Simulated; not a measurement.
How long does r²SCAN take for Cs2LiTlCl6?

The system is a crystal of composition Cs2LiTlCl6. A run at the r²SCAN level (10 atoms, 4×4×4 k mesh) finished in 42 s, on 2 threads of an AMD EPYC 7R43 (Zen 3).

Cell: 10 atoms, space group Fm-3m, edges of 7.497 Å, angles of 60°, 29.79 Å³ per atom. Single points with forces and stress, run with an electronic-structure code. Settings: a 4×4×4 k mesh; no spin polarisation.

Method  Basis        Gap (eV)  Pressure (GPa)  Largest force (eV/Å)  Wall time  Hardware                             Notes
PBE     PAW, 420 eV  1.49      0.0             0.005                 11 s       1 thread, virtual AMD Turin (Zen 5)
PBEsol  PAW, 420 eV  1.42      −1.7            0.156                 6.5 s      2 threads, Arm Neoverse V1
r²SCAN  PAW, 500 eV  1.87      −1.2            0.142                 42 s       2 threads, AMD EPYC 7R43 (Zen 3)     also Bader charges and fields on a grid

No ratio to PBE is drawn for r²SCAN, since the runs differ in hardware and settings.

The r²SCAN run was launched with:
    dft run input.yaml --threads 2 --pin off --max-ram 4096MiB --backend cpu --events-out ev --progress --plain --runs-dir out

Each time is the wall time of a single run on a shared host, where other jobs can slow it. The program was a development build of December 2026, and later builds may differ in speed. Gaps are read on the k mesh, which can miss the band edges. Results belong to these settings; their convergence is not shown here.
